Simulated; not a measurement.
What PBE and r²SCAN cost for Ti5Si3

The system is a crystal of composition Ti5Si3. A relaxation of cell and atoms at the r²SCAN level (16 atoms, 6×6×8 k mesh) took 54 s, on 8 threads of an Arm Neoverse V2. Every run below took under a minute.

Starting cell: 16 atoms, space group P6_3/mcm, edges of 7.447, 7.447 and 5.115 Å, angles of 90°, 90° and 120°, 15.35 Å³ per atom. Relaxations of cell and atoms, run with an electronic-structure code. Settings: a 6×6×8 k mesh; no spin polarisation.

Method  Basis                         Relaxed volume (Å³/atom)  Gap (eV)  Wall time  Hardware
LDA     PAW (an earlier set), 420 eV  14.65                     none      56 s       8 threads, Intel Xeon Platinum 8259CL (Cascade Lake)
PBE     PAW (an earlier set), 420 eV  15.50                     none      34 s       8 threads, Intel Xeon Platinum 8259CL (Cascade Lake)
r²SCAN  PAW (an earlier set), 500 eV  15.34                     none      54 s       8 threads, Arm Neoverse V2

No ratio to PBE is drawn for r²SCAN, since the runs differ in hardware and settings.

The r²SCAN run was launched with:
    dft run input.yaml --threads 8 --pin off --max-ram 22528MiB --backend cpu --events-out ev --progress --plain --runs-dir out

Each time is the wall time of a single run on a host shared with other jobs, which makes it rough. The program was a development build of December 2026, and later builds may differ in speed. Results belong to these settings; their convergence is not shown here.
